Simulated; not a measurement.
# How long does CCSD(T) take for LiBSi2H6?

LiBSi2H6 has 10 atoms, and is taken here as neutral and with spin multiplicity 1. A run at the CCSD(T)/def2-TZVPP level (218 basis functions) finished in 49 s, on 2 threads of an Intel Xeon Platinum 8559C (Emerald Rapids). Every run below took under a minute.

Neighbour distances include: Si–Si 2.31 Å, B–Si 1.87 Å, Li–Si 2.53 to 2.67 Å, Li–B 2.21 Å. Single points, computed with an electronic-structure code. Settings: def2-TZVPP (218 functions). Each run used 2 threads of an Intel Xeon Platinum 8559C (Emerald Rapids).

| Method | Energy (hartree) | Correlation energy (hartree) | HOMO–LUMO gap (eV) | Wall time | Notes |
| --- | --- | --- | --- | --- | --- |
| PBE-D4 | −614.59878 | – | – | 2.8 s |  |
| r²SCAN-D4 | −614.89127 | – | – | 3.8 s |  |
| B3LYP-D4 | −615.03817 | – | – | 2.9 s |  |
| PBE0-D4 | −614.66885 | – | 4.19 | 3.7 s |  |
| ωB97M-V | −614.87876 | – | – | 9.5 s |  |
| CCSD(T) | −613.97856 | −0.49834 | – | 49 s | 11 frozen orbitals |

With matching settings and hardware, r²SCAN-D4 took about 1.4 times as long as PBE-D4, ωB97M-V about 3.5 times and CCSD(T) about 18 times.

The CCSD(T) run was launched with `dft run in.yaml --threads 2 --pin off --events-out ev --progress --plain --max-ram 4352MiB`.

Each time is the wall time of a single run on a shared host, where other jobs can slow it. The times of the program are those of a development build of December 2026. Unless noted, its times include a search for a lower state from other starts. Results belong to these settings; their convergence is not shown here.
